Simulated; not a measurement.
# How long does r²SCAN take for B2BiAs?

The system is a crystal of composition B2BiAs. A run at the r²SCAN level (8 atoms, 8×8×8 k mesh) needed 33 s, on 2 threads of an Arm Neoverse V2. Every run below took under a minute.

Cell: 8 atoms, space group I-42d, edges of 6.246 Å, angles of 131.4°, 131.4° and 71.2°, 16.78 Å³ per atom. Single points with forces, stress and bands on a path, computed with an electronic-structure code. Settings: an 8×8×8 k mesh; no spin polarisation. Hardware for each run: 2 threads of an Arm Neoverse V2.

| Method | Basis | Gap (eV) | Pressure (GPa) | Largest force (eV/Å) | Wall time |
| --- | --- | --- | --- | --- | --- |
| PBE | PAW, 420 eV | 0.70 | 1.6 | 0.011 | 16 s |
| r²SCAN | PAW, 500 eV | 0.85 | 0.0 | 0.001 | 33 s |

No cost ratio is given, since the runs differ in settings.

The r²SCAN run was launched with `dft run input.yaml --threads 2 --pin off --max-ram 3686MiB --backend cpu --events-out ev --progress --plain --runs-dir out`.

Each time is the wall time of a single run on a host shared with other jobs, which makes it rough. The times of the program are those of a development build of December 2026. Gaps are read on the k mesh, which can miss the band edges. Results belong to these settings; their convergence is not shown here.
